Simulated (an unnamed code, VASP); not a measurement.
# What PBE and HSE06 cost for Nb2N

The system is a crystal of composition Nb2N. A run at the HSE06 level (3 atoms, 9×9×6 k mesh) took 18 min in the unnamed code, on 2 threads of an Arm Neoverse N1.

Cell: 3 atoms, space group P-3m1, edges of 3.141, 3.141 and 4.846 Å, angles of 90°, 90° and 120°, 13.80 Å³ per atom. Single points with forces and stress, run with the unnamed code. Settings: no spin polarisation.
- PBE (plane waves to 520 eV with PAW; 15×15×8 mesh): 4.2 s on 2 threads of an Intel Xeon Platinum 8259CL (Cascade Lake); no gap, pressure 0.0 GPa, largest force 0.005 eV/Å
- HSE06 (plane waves to 420 eV with PAW; 9×9×6 mesh; also bands on a path, DOS, populations and fields on a grid): 18 min on 2 threads of an Arm Neoverse N1; no gap, pressure −6.9 GPa, largest force 0.376 eV/Å
- PBE0 (plane waves to 420 eV with PAW; 9×9×6 mesh; also DOS and populations): 2.3 min on 2 threads of an Arm Neoverse N1; no gap, pressure −6.9 GPa, largest force 0.379 eV/Å

No ratio to PBE is drawn for HSE06 or PBE0, since the runs differ in hardware and settings.

Another cell: 3 atoms, space group P-3m1, edges of 3.157, 3.157 and 4.857 Å, angles of 90°, 90° and 120°, 13.98 Å³ per atom. Single points with forces and stress, run with VASP 6.6.1. Settings: plane waves to 520 eV with PAW (N, Nb_sv); a 9×9×6 k mesh; no spin polarisation. Each run used 1 MPI rank on an Intel Xeon Platinum 8259CL (Cascade Lake).
- PBE: no gap, pressure −3.9 GPa, largest force 0.306 eV/Å
- r²SCAN-D3(BJ) (also fields on a grid): no gap, pressure −8.4 GPa, largest force 0.182 eV/Å

The HSE06 run was launched with `dft run input.yaml --threads 2 --pin off --max-ram 5120MiB --backend cpu --events-out ev --progress --plain --runs-dir out`.

Times are wall-clock times, each measured once on a shared host, where other jobs can slow it. The times of the unnamed code are those of a development build of December 2026. Results belong to these settings; their convergence is not shown here.
